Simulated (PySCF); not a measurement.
# Timings for C7H12BF3: PBE0 and B3LYP

C7H12BF3 (SMILES BC1CCC(C(F)(F)F)CC1) has 23 atoms, and is taken here as neutral and with spin multiplicity 1. An NMR calculation at the B3LYP/pcSseg-1 level (247 basis functions) finished in 54 s in PySCF, on 1 thread of an Arm Neoverse V1. Every run below took under a minute.

Neighbour distances include: C–F 1.34 Å, C–C 1.51 to 1.55 Å, B–C 1.56 Å, C–H 1.10 to 1.11 Å. NMR calculations, computed with PySCF 2.14.0 (with in-house routines). Settings: pcSseg-1 (247 functions); density fitting. Hardware for each run: 1 thread of an Arm Neoverse V1.

| Method | Mean C shielding (ppm) | Mean H shielding (ppm) | HOMO–LUMO gap (eV) | Wall time | Notes |
| --- | --- | --- | --- | --- | --- |
| B3LYP | 132.2 | 28.95 | 6.59 | 54 s |  |
| PBE0 | 139.3 | 28.77 | 7.00 | 59 s | continuum solvent, chloroform; also field gradients |

No ratio is drawn from the two times, since the runs differ in settings.

Times are wall-clock times, each measured once on a host shared with other jobs, which makes it rough. The results hold for the settings shown, and need not be converged.
